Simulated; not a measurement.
# Timings for LaAgSO: PBE and r²SCAN

The system is a crystal of composition LaAgSO. A run at the r²SCAN level (4 atoms, 12×12×12 k mesh) took 2.1 min, on 1 thread of an Arm Neoverse V1. Every run below took under five minutes.

Starting cell: 4 atoms, space group R3m, edges of 6.315 Å, angles of 33.4°, 17.01 Å³ per atom. Relaxation of cell and atoms, computed with an electronic-structure code. Settings: plane waves to 420 eV with PAW; a 5×5×5 k mesh; no spin polarisation. PBE took 62 s on 1 thread of an Arm Neoverse V1. Result: relaxed volume 19.88 Å³/atom, gap 1.06 eV.

Another cell: 4 atoms, space group R3m, edges of 5.882 Å, angles of 41.2°, 19.95 Å³ per atom. Single point with forces and stress, computed with an electronic-structure code. Settings: plane waves to 500 eV with PAW; a 12×12×12 k mesh; no spin polarisation. r²SCAN took 2.1 min on 1 thread of an Arm Neoverse V1. Result: gap 1.29 eV, pressure −1.1 GPa, largest force 0.021 eV/Å.

The r²SCAN run was launched with `dft run input.yaml --threads 1 --pin off --max-ram 2560MiB --backend cpu --events-out ev --progress --plain --runs-dir out`.

Each time is the wall time of a single run on a shared host, where other jobs can slow it. The program was a development build of December 2026, and later builds may differ in speed. Gaps are read on the k mesh, which can miss the band edges. The results hold for the settings shown, and need not be converged.
